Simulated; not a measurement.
# AgZnSiH3S: results and run times by method

AgZnSiH3S has 7 atoms, and is taken here as neutral and with spin multiplicity 1. A run at the CCSD(T)/def2-SVP level (113 basis functions) took 31 s, on 2 threads of an Arm Neoverse V1. Every run below took under a minute.

Neighbour distances include: Ag–Zn 2.58 Å, Ag–Si 2.46 Å, Zn–S 2.20 Å, Zn–Si 2.45 Å. Single points, computed with an electronic-structure code. Settings: core potential. Hardware for each run: 2 threads of an Arm Neoverse V1.
- PBE0 (def2-TZVPD, 207 functions; also forces): 13 s; energy −2615.41560 hartree, HOMO–LUMO gap 4.29 eV, dipole 3.53 D
- MP2 (def2-TZVPP, 246 functions; 15 frozen orbitals): 9.9 s; energy −2613.99952 hartree, correlation energy −1.84829 hartree
- CCSD(T) (def2-SVP, 113 functions; 15 frozen orbitals): 31 s; energy −2612.63051 hartree, correlation energy −0.99590 hartree

No ratio to PBE0/def2-TZVPD is drawn for MP2/def2-TZVPP or CCSD(T)/def2-SVP, since the runs differ in settings.

The CCSD(T)/def2-SVP run was launched with `dft run input.yaml --threads 2 --pin off --max-ram 4350MiB --events-out events.jsonl --progress --plain --runs-dir runs`.

Each time is the wall time of a single run on a shared host, where other jobs can slow it. The times of the program are those of a development build of December 2026. Unless noted, its times include a search for a lower state from other starts. The results hold for the settings shown, and need not be converged.
